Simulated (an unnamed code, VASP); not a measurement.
# The cost of calculations on Ba8Hf5Zr3O24

The system is a periodic cell of composition Ba8Hf5Zr3O24. A run at the HSE06 level (40 atoms, 1×1×1 shifted k mesh) needed 20 s in the unnamed code, on one NVIDIA GB300 GPU and 8 threads of an Arm Neoverse V2.

Cell: 40 atoms, edges of 8.332 Å, angles of 90°, 14.46 Å³ per atom. Single point with forces, populations and analysis of states, run with the unnamed code. Settings: plane waves to 420 eV with PAW; a 1×1×1 shifted k mesh; no spin polarisation; symmetry off. HSE06 took 20 s on one NVIDIA GB300 GPU and 8 threads of an Arm Neoverse V2. Result: gap 5.83 eV, largest force 0.076 eV/Å.

The cell is the same as above. Single point with forces, stress and fields on a grid, computed with VASP 6.6.1. Settings: plane waves to 600 eV with PAW (Ba_sv, Hf_pv, O, Zr_sv); a 1×1×1 shifted k mesh; no spin polarisation; symmetry off. PBEsol result: gap 4.14 eV, pressure 0.1 GPa, largest force 0.175 eV/Å.

A busy host probably lengthened the run of PBEsol.

The HSE06 run was launched with `dft run in.yaml --threads 8 --pin off --max-ram 118750MiB --runs-dir r --events-out ev --progress --plain --backend cuda --devices 0,`.

Each time is the wall time of a single run on a shared host, where other jobs can slow it. Other jobs may have used the GPU too. The unnamed code was a development build of December 2026, and later builds may differ in speed. Gaps are read on the k mesh, which can miss the band edges. The 1×1×1 mesh is coarse, and a denser one would cost more. Results belong to these settings; their convergence is not shown here.
